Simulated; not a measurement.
# The cost of calculations on NaSiSF

NaSiSF (SMILES [F][Na-][Si+]=S) has 4 atoms, and is taken here as neutral and with spin multiplicity 1. A run at the r²SCAN-D4/def2-SVP level (65 basis functions) took 1.3 s, on 2 threads of an Arm Neoverse V1. Every run below took under ten seconds.

Neighbour distances: Si–S 1.98 Å, Na–Si 2.73 Å, Na–F 1.75 Å. Single points, computed with an electronic-structure code. Hardware for each run: 2 threads of an Arm Neoverse V1.
- r²SCAN-D4 (def2-SVP, 65 functions; no search from other starts): 1.3 s; energy −949.36621 hartree
- HF (STO-3G, 32 functions): 0.10 s; energy −936.57699 hartree

No cost ratio is given, since the runs differ in settings.

The r²SCAN-D4/def2-SVP run was launched with `dft run input.yaml --threads 2 --pin off --max-ram 4350MiB --events-out events.jsonl --progress --plain --runs-dir runs`.

Times are wall-clock times, each measured once on a host shared with other jobs, which makes it rough. The times of the program are those of a development build of December 2026. Unless noted, its times include a search for a lower state from other starts. Results belong to these settings; their convergence is not shown here.
